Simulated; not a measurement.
# Timings for HfSi11N16: PBE, HSE06 and more

The system is a supercell of composition HfSi11N16 with a charge of +1 per cell. A run at the HSE06 level (28 atoms, 1×1×1 shifted k mesh) finished in 37 s, on 8 threads of an Arm Neoverse V2, building on an earlier run. Every run below took under a minute.

Cell: 28 atoms, edges of 7.663, 7.663 and 5.852 Å, angles of 90°, 90° and 120°, 10.63 Å³ per atom. Single points with forces, run with an electronic-structure code. Settings: a 1×1×1 shifted k mesh; spin-polarised; total moment held. Hardware for each run: 8 threads of an Arm Neoverse V2.
- PBE (plane waves to 550 eV with PAW (an earlier set)): 4.5 s; gap 0.15 eV, largest force 0.013 eV/Å, net moment 1.00 μB
- r²SCAN (plane waves to 500 eV with PAW (an earlier set)): 9.8 s; gap 0.17 eV, largest force 0.139 eV/Å, net moment 1.00 μB
- HSE06 (plane waves to 420 eV with PAW (an earlier set); started from an earlier run; also populations, field gradients and analysis of states): 37 s; gap 0.64 eV, largest force 0.309 eV/Å, net moment 1.00 μB

No ratio to PBE is drawn for r²SCAN or HSE06, since the runs differ in settings. At one k point in this cell, the results of HSE06 may be off.

The HSE06 run was launched with `dft run input.yaml --threads 8 --pin off --max-ram 19783MiB --backend cpu --events-out ev --progress --plain --runs-dir out`.

Each time is the wall time of a single run on a host shared with other jobs, which makes it rough. The program was a development build of December 2026, and later builds may differ in speed. With spin, its times can include a search for a lower state. Gaps lie between the cell's highest filled and lowest empty level on the k mesh. The 1×1×1 mesh is coarse, and a denser one would cost more. The results hold for the settings shown, and need not be converged.
